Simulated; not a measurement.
# How long does CCSD(T) take for C3HP?

C3HP (SMILES C1=C2P=C12) has 5 atoms, and is taken here as neutral and with spin multiplicity 1. A run at the CCSD(T)/def2-TZVPP level (149 basis functions) needed 27 s, on 1 thread of an AMD EPYC 7R43 (Zen 3). Every run below took under a minute.

Neighbour distances: C–P 1.73 to 1.85 Å, C–C 1.35 to 1.52 Å, C–H 1.07 Å. Single points, run with an electronic-structure code. Each run used 1 thread of an AMD EPYC 7R43 (Zen 3).

| Method | Basis | Energy (hartree) | Correlation energy (hartree) | HOMO–LUMO gap (eV) | Dipole (D) | Wall time | Notes |
| --- | --- | --- | --- | --- | --- | --- | --- |
| PBE0 | def2-TZVPD (163 functions) | −455.86225 | – | 4.00 | 1.42 | 6.3 s | also forces |
| CCSD(T) | def2-TZVPP (149 functions) | −455.41505 | −0.63555 | – | – | 27 s | 8 frozen orbitals |

No ratio is drawn from the two times, since the runs differ in settings.

Another geometry was used too. Neighbour distances: C–P 1.63 to 2.07 Å, C–C 1.32 to 1.73 Å, C–H 1.06 Å. Single point, computed with an electronic-structure code. Settings: def2-SVP (65 functions); no search from other starts. r²SCAN-D4 took 1.3 s on 1 thread of an AMD EPYC 7R43 (Zen 3). Result: energy −455.78363 hartree.

The CCSD(T)/def2-TZVPP run was launched with `dft run input.yaml --threads 1 --pin off --max-ram 2610MiB --events-out events.jsonl --progress --plain --runs-dir runs`.

Times are wall-clock times, each measured once on a shared host, where other jobs can slow it. The program was a development build of December 2026, and later builds may differ in speed. Unless noted, its times include a search for a lower state from other starts. The results hold for the settings shown, and need not be converged.
